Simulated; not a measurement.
# AlSi2NH8O2 at 2 levels of theory: results, times and hardware

AlSi2NH8O2 (SMILES [NH2][Al]([O][SiH3])[O][SiH3]) has 14 atoms, and is taken here as neutral and with spin multiplicity 3, which need not be its ground state. A run at the PBE0/def2-SVPD level (202 basis functions) took 40 s, on 2 threads of an Arm Neoverse V1. Every run below took under a minute.

Neighbour distances include: Si–O 1.64 Å, Al–O 1.69 Å, Al–N 1.76 Å, Si–H 1.50 Å. Single point, run with an electronic-structure code. Settings: def2-SVPD (202 functions); unrestricted. PBE0 took 40 s on 2 threads of an Arm Neoverse V1. Result: energy −1030.46265 hartree.

Another geometry was used too. Neighbour distances include: Si–O 1.62 Å, Al–O 1.68 Å, Al–N 1.77 Å, Si–H 1.46 to 1.47 Å. Single point, run with an electronic-structure code. Settings: def2-SVP (136 functions); unrestricted; no search from other starts. r²SCAN-D4 took 7.5 s on 2 threads of an Arm Neoverse V1. Result: energy −1030.84101 hartree.

The PBE0/def2-SVPD run was launched with `dft run input.yaml --threads 2 --pin off --max-ram 6090MiB --events-out events.jsonl --progress --plain --runs-dir runs`.

Times are wall-clock times, each measured once on a host shared with other jobs, which makes it rough. The times of the program are those of a development build of December 2026. Unless noted, its times include a search for a lower state from other starts. The results hold for the settings shown, and need not be converged.
